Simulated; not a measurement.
# The cost of calculations on B64N63Cl

The system is a supercell of composition B64N63Cl with a charge of +1 per cell. A run at the HSE06 level (128 atoms, 1×1×1 shifted k mesh) needed 62 s, on one NVIDIA H100 GPU and 4 threads of an AMD EPYC 7R13 (Zen 3), building on an earlier run.

Cell: 128 atoms, edges of 9.953, 9.953 and 12.991 Å, angles of 90°, 90° and 120°, 8.71 Å³ per atom. Single points with forces, run with an electronic-structure code. Settings: spin-polarised; total moment held. Each one ran with one NVIDIA H100 GPU and 4 threads of an AMD EPYC 7R13 (Zen 3).

| Method | Basis | k mesh | Gap (eV) | Largest force (eV/Å) | Net moment (μB) | Wall time | Notes |
| --- | --- | --- | --- | --- | --- | --- | --- |
| PBE | PAW (an earlier set), 420 eV | 2×2×2 shifted | 1.15 | 0.073 | 1.00 | 28 s | started from an earlier run; also populations, field gradients and analysis of states |
| r²SCAN | PAW (an earlier set), 500 eV | 1×1×1 shifted | 1.74 | 0.380 | 1.00 | 7.7 s |  |
| HSE06 | PAW (an earlier set), 420 eV | 1×1×1 shifted | 2.32 | 0.378 | 1.00 | 62 s | started from an earlier run; also populations, field gradients and analysis of states |

No ratio to PBE is drawn for r²SCAN or HSE06, since the runs differ in settings.

Times are wall-clock times, each measured once on a host shared with other jobs, which makes it rough. Other jobs may have used the GPU too. The times of the program are those of a development build of December 2026. With spin, its times can include a search for a lower state. Gaps lie between the cell's highest filled and lowest empty level on the k mesh. The 1×1×1 mesh is coarse, and a denser one would cost more. The results hold for the settings shown, and need not be converged.
